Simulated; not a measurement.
# Timings for Al2H2O3Cl: PBE, CCSD(T) and more

Al2H2O3Cl has 8 atoms, and is taken here as neutral and with spin multiplicity 2. A run at the CCSD(T)/def2-TZVPP level (247 basis functions) took 12 s, on one NVIDIA H100 GPU and 4 threads of an AMD EPYC 7R13 (Zen 3). Every run below took under a minute.

Neighbour distances: Al–Cl 2.06 Å, Al–Al 2.61 Å, Al–O 1.67 to 2.06 Å, O–H 0.96 Å. The geometry need not be a minimum. Single points, run with an electronic-structure code. Settings: unrestricted.

| Method | Basis | Energy (hartree) | Correlation energy (hartree) | Wall time | Hardware | Notes |
| --- | --- | --- | --- | --- | --- | --- |
| LDA | def2-TZVPP (247 functions) | −1167.15388 | – | 1.9 s | 4 threads, AMD EPYC 7R13 (Zen 3) |  |
| PBE-D4 | def2-TZVPP (247 functions) | −1171.64591 | – | 3.2 s | 4 threads, AMD EPYC 7R13 (Zen 3) |  |
| B97M-V | def2-TZVPP (247 functions) | −1172.02791 | – | 10 s | 4 threads, AMD EPYC 7R13 (Zen 3) |  |
| r²SCAN-D4 | def2-TZVPP (247 functions) | −1172.15668 | – | 7.0 s | 4 threads, AMD EPYC 7R13 (Zen 3) |  |
| B3LYP-D4 | def2-TZVPP (247 functions) | −1172.40530 | – | 5.0 s | 4 threads, AMD EPYC 7R13 (Zen 3) |  |
| PBE0-D4 | def2-TZVPP (247 functions) | −1171.72230 | – | 6.5 s | 4 threads, AMD EPYC 7R13 (Zen 3) |  |
| ωB97M-V | def2-TZVPP (247 functions) | −1172.22643 | – | 13 s | 4 threads, AMD EPYC 7R13 (Zen 3) |  |
| B2PLYP | def2-TZVPP (247 functions) | −1171.84208 | – | 7.5 s | 4 threads, AMD EPYC 7R13 (Zen 3) | 18 frozen orbitals |
| MP2 | def2-QZVPP (441 functions) | −1170.66954 | −1.12207 | 4.9 s | 1 × NVIDIA H100 + 4 threads, AMD EPYC 7R13 (Zen 3) | 18 frozen orbitals |
| RPA@PBE | def2-TZVPP (247 functions) | −1171.03443 | −1.60714 | 8.0 s | 4 threads, AMD EPYC 7R13 (Zen 3) | 18 frozen orbitals |
| CCSD(T) | def2-TZVPP (247 functions) | −1170.60144 | −1.09278 | 12 s | 1 × NVIDIA H100 + 4 threads, AMD EPYC 7R13 (Zen 3) | 18 frozen orbitals |

No ratio to PBE-D4/def2-TZVPP is drawn for the higher levels, because of different hardware or settings or searches for a lower state.

Neighbour distances at the start: Al–Cl 2.10 Å, Al–Al 2.60 Å, Al–O 1.69 to 2.01 Å, O–H 0.96 Å. Geometry optimisation, computed with an electronic-structure code. Settings: def2-TZVP (216 functions); unrestricted. PBE0-D4 took 36 s on one NVIDIA H100 GPU and 4 threads of an AMD EPYC 7R13 (Zen 3). Result: energy −1171.71869 hartree, dipole 2.89 D.

The CCSD(T)/def2-TZVPP run was launched with `dft run in.yaml --threads 4 --pin off --events-out ev --progress --plain --max-ram 66560MiB --backend cuda --devices 0, --max-vram 37GiB`.

Times are wall-clock times, each measured once on a host shared with other jobs, which makes it rough. Other jobs may have used the GPU too. The program was a development build of December 2026, and later builds may differ in speed. Unless noted, its times include a search for a lower state from other starts. Results belong to these settings; their convergence is not shown here.
